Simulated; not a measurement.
CHGe2 at 13 levels of theory: results, times and hardware

CHGe2 has 4 atoms, and is taken here as neutral and with spin multiplicity 2. A run at the CCSDT(Q)/cc-pVDZ level (73 basis functions) took 1.9 min, on 1 thread of an Intel Xeon at 2.8 GHz. Every run below took under five minutes.

Neighbour distances: Ge–Ge 2.63 Å, Ge–C 1.86 Å, C–H 1.09 Å. Single points, computed with an electronic-structure code. Each run used 1 thread of an Intel Xeon at 2.8 GHz.

Method          Basis                   Energy (hartree)  Correlation energy (hartree)  Wall time  Notes
BLYP            cc-pVDZ (73 functions)  −4192.69863       –                             4.5 s      unrestricted
PBE             cc-pVDZ (73 functions)  −4191.91502       –                             4.2 s      unrestricted
r²SCAN          cc-pVDZ (73 functions)  −4192.54197       –                             12 s       unrestricted
HF              cc-pVDZ (73 functions)  −4189.05815       –                             4.6 s      unrestricted
B3LYP           cc-pVDZ (73 functions)  −4192.68138       –                             4.0 s      unrestricted
PBE0            cc-pVDZ (73 functions)  −4192.01798       –                             4.2 s      unrestricted
ωB97M-V         cc-pVDZ (73 functions)  −4192.34894       –                             16 s       unrestricted
B2PLYP          cc-pVDZ (73 functions)  −4191.71485       –                             7.0 s      29 frozen orbitals; unrestricted
MP2             STO-3G (42 functions)   −4141.51473       −0.15490                      3.5 s      no frozen orbitals; restricted open-shell
RPA@PBE         cc-pVDZ (73 functions)  −4189.48481       −0.46844                      8.0 s      29 frozen orbitals; unrestricted
SC-NEVPT2(9,6)  6-31G (69 functions)    −4223.36227       –                             43 s       frozen core; restricted open-shell; scalar-relativistic; also forces
CCSD(T)         cc-pVDZ (73 functions)  −4189.37412       −0.31597                      40 s       29 frozen orbitals; unrestricted
CCSDT(Q)        cc-pVDZ (73 functions)  −4189.37680       −0.31864                      1.9 min    29 frozen orbitals; unrestricted

No ratio to PBE/cc-pVDZ is drawn for the higher levels, because of different settings or searches for a lower state. CCSDT(Q)/cc-pVDZ lies 2.68 millihartree below CCSD(T)/cc-pVDZ.

The CCSDT(Q)/cc-pVDZ run was launched with:
    dft run in.yaml --threads 1 --pin off --events-out ev --progress --plain --max-ram 2393MiB

Each time is the wall time of a single run on a shared host, where other jobs can slow it. The times of the program are those of a development build of December 2026. Unless noted, its times include a search for a lower state from other starts. The results hold for the settings shown, and need not be converged.
